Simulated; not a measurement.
# Al12: results and run times by method

Al12 has 12 atoms, and is taken here with a charge of −1 and with spin multiplicity 2. A run at the PBE0-D4/def2-SVP level (216 basis functions) took 67 s, on 4 threads of an Intel Xeon at 2.5 GHz.

Neighbour distances: Al–Al 2.49 to 2.91 Å. Single points, run with an electronic-structure code. Settings: def2-SVP (216 functions); unrestricted; no search from other starts. Each run used 4 threads of an Intel Xeon at 2.5 GHz.
- PBE-D4 (started from an earlier run): 37 s; energy −2906.91232 hartree
- r²SCAN-D4 (started from an earlier run): 3.7 min; energy −2908.17801 hartree
- PBE0-D4: 67 s; energy −2907.14985 hartree

No ratio to PBE-D4 is drawn for r²SCAN-D4 or PBE0-D4, because of different settings or a start from an earlier run. ⟨S²⟩ of the unrestricted determinant reaches 0.93, against 0.75 for a pure spin state.

The PBE0-D4 run was launched with `dft run in.yaml --threads 4 --pin off --events-out ev --progress --plain --max-ram 6963MiB`.

Each time is the wall time of a single run on a shared host, where other jobs can slow it. The program was a development build of December 2026, and later builds may differ in speed. Results belong to these settings; their convergence is not shown here.
